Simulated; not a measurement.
# The cost of calculations on SnTe2

SnTe2 has 3 atoms, and is taken here with a charge of −2 and with spin multiplicity 1. A run at the ωB97M-V/def2-mTZVP level (108 basis functions) needed 14 s, on 4 threads of an Arm Neoverse V2. Every run below took under a minute.

Neighbour distances: Sn–Te 2.69 Å. Single point, run with an electronic-structure code. Settings: def2-mTZVP (108 functions); unrestricted; core potential. ωB97M-V took 14 s on 4 threads of an Arm Neoverse V2. Result: energy −750.33468 hartree.

Another geometry was used too. Neighbour distances: Sn–Te 2.54 to 2.89 Å. The geometry need not be a minimum. Single point with forces, computed with an electronic-structure code. Settings: def2-TZVPD (174 functions); no search from other starts; core potential. wPBEh took 3.3 s on 4 threads of an Arm Neoverse V2. Result: energy −750.48269 hartree.

The ωB97M-V/def2-mTZVP run was launched with `dft run in.yaml --threads 4 --pin off --events-out ev --progress --plain --max-ram 3916MiB`.

Times are wall-clock times, each measured once on a shared host, where other jobs can slow it. The program was a development build of December 2026, and later builds may differ in speed. Unless noted, its times include a search for a lower state from other starts. Results belong to these settings; their convergence is not shown here.
